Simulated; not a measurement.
# BeGa15N16 at 4 levels of theory: results, times and hardware

The system is a supercell of composition BeGa15N16 with a charge of −1 per cell. A run at the HSE06 level (32 atoms, 1×1×1 shifted k mesh) needed 74 s, on one NVIDIA H100 GPU and 2 threads of an AMD EPYC 7R13 (Zen 3), building on an earlier run. Every run below took under five minutes.

Cell: 32 atoms, edges of 6.437, 6.437 and 10.487 Å, angles of 90°, 90° and 120°, 11.76 Å³ per atom. Single points with forces, computed with an electronic-structure code. Settings: a 1×1×1 shifted k mesh; no spin polarisation. Each one ran with one NVIDIA H100 GPU and 2 threads of an AMD EPYC 7R13 (Zen 3).

| Method | Basis | Gap (eV) | Largest force (eV/Å) | Wall time | Notes |
| --- | --- | --- | --- | --- | --- |
| LDA | PAW (an earlier set), 420 eV | 4.35 | 0.301 | 19 s |  |
| PBE | PAW (an earlier set), 550 eV | 4.38 | 0.029 | 18 s |  |
| r²SCAN | PAW (an earlier set), 500 eV | 4.88 | 0.305 | 14 s |  |
| HSE06 | PAW (an earlier set), 420 eV | 5.84 | 0.339 | 74 s | started from an earlier run; also populations and analysis of states |

No ratio to PBE is drawn for r²SCAN or HSE06, since the runs differ in settings. From LDA to HSE06 the gap goes from 4.35 to 5.84 eV. At one k point in this cell, the results of HSE06 may be off.

Times are wall-clock times, each measured once on a shared host, where other jobs can slow it. Other jobs may have used the GPU too. The times of the program are those of a development build of December 2026. Gaps lie between the cell's highest filled and lowest empty level on the k mesh. The 1×1×1 mesh is coarse, and a denser one would cost more. Results belong to these settings; their convergence is not shown here.
